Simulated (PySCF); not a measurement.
# The cost of calculations on C4H3N2

C4H3N2 (SMILES CC(=C=[N-])C#N) has 9 atoms, and is taken here with a charge of −1 and with spin multiplicity 1. A run at the ωB97X-D3(BJ)/ma-def2-TZVP level (228 basis functions) needed 7.9 s in PySCF, on 1 thread of an Arm Neoverse V1. Every run below took under ten seconds.

Neighbour distances: C–N 1.18 Å, C–C 1.40 to 1.51 Å, C–H 1.10 to 1.11 Å. Single points, computed with PySCF 2.14.0 (with in-house routines). Settings: density fitting. Each one ran with 1 thread of an Arm Neoverse V1.
- HF (def2-TZVPP, 228 functions): 2.9 s; energy −262.21278 hartree, HOMO–LUMO gap 10.41 eV
- ωB97X-D3(BJ) (ma-def2-TZVP, 228 functions; continuum solvent, dichloromethane): 7.9 s; energy −264.02253 hartree, HOMO–LUMO gap 8.23 eV

No ratio is drawn from the two times, since the runs differ in settings.

Each time is the wall time of a single run on a shared host, where other jobs can slow it. Results belong to these settings; their convergence is not shown here.
